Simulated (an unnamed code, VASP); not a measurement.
# What r²SCAN cost for NaTl2H3

The system is a crystal of composition NaTl2H3. A relaxation of cell and atoms at the r²SCAN+rVV10 level (6 atoms, 6×6×8 k mesh) needed 35 min in VASP, with 1 MPI rank on an Intel Xeon.

Starting cell: 6 atoms, space group P6/mmm, edges of 6.202, 6.202 and 3.292 Å, angles of 90°, 90° and 120°, 18.28 Å³ per atom. Relaxation of cell and atoms, computed with VASP 6.6.1. Settings: plane waves to 550 eV with PAW (H, Na_pv, Tl_d); a 6×6×8 k mesh; no spin polarisation. r²SCAN+rVV10 took 35 min with 1 MPI rank on an Intel Xeon. Result: relaxed volume 18.83 Å³/atom, no gap.

The time of r²SCAN+rVV10 includes a first relaxation with PBE, which took 4.9 min.

Starting cell: 6 atoms, edges of 6.229, 6.201 and 3.260 Å, angles of 90.2°, 90° and 120°, 18.17 Å³ per atom. Relaxation of cell and atoms, run with the unnamed code. Settings: plane waves to 420 eV with PAW; a 6×6×6 k mesh; no spin polarisation; PBEsol. Result: relaxed volume 17.85 Å³/atom, gap 1.36 eV.

Each step of the r²SCAN+rVV10 run was launched with `mpirun -np 1 vasp_std > vasp.out`.

Each time is the wall time of a single run on a shared host, where other jobs can slow it. The unnamed code was a development build of December 2026. Gaps are read on the k mesh, which can miss the band edges. The results hold for the settings shown, and need not be converged.
